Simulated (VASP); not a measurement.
The cost of calculations on HgSn2S4

The system is a crystal of composition HgSn2S4. A run at the r²SCAN level (14 atoms, 6×6×6 k mesh) took 18 min in VASP, with 1 MPI rank on an Intel Xeon (Emerald Rapids).

Cell: 14 atoms, space group Fd-3m, edges of 7.706 Å, angles of 60°, 23.11 Å³ per atom. Single point with forces and stress, run with VASP 6.6.1. Settings: plane waves to 550 eV with PAW (Hg, S, Sn_d); a 6×6×6 k mesh; no spin polarisation. r²SCAN took 18 min with 1 MPI rank on an Intel Xeon (Emerald Rapids). Result: no gap, pressure 7.4 GPa, largest force 1.488 eV/Å.

The forces show that the atoms are well away from equilibrium. The time of r²SCAN includes a first step with PBE, which took 5.8 min.

Another cell: 14 atoms, space group Fd-3m, edges of 7.567 Å, angles of 60°, 21.88 Å³ per atom. Single point with forces and stress, run with VASP 6.6.1. Settings: plane waves to 500 eV with PAW (Hg, S, Sn_d); a 4×4×4 k mesh; no spin polarisation. LDA took 3.1 min with 1 MPI rank on an Intel Xeon. Result: no gap, pressure 8.8 GPa, largest force 1.646 eV/Å.

The forces show that the atoms are well away from equilibrium.

Each step of the r²SCAN run was launched with:
    mpirun -np 1 vasp_std > vasp.out

Times are wall-clock times, each measured once on a shared host, where other jobs can slow it. Results belong to these settings; their convergence is not shown here.
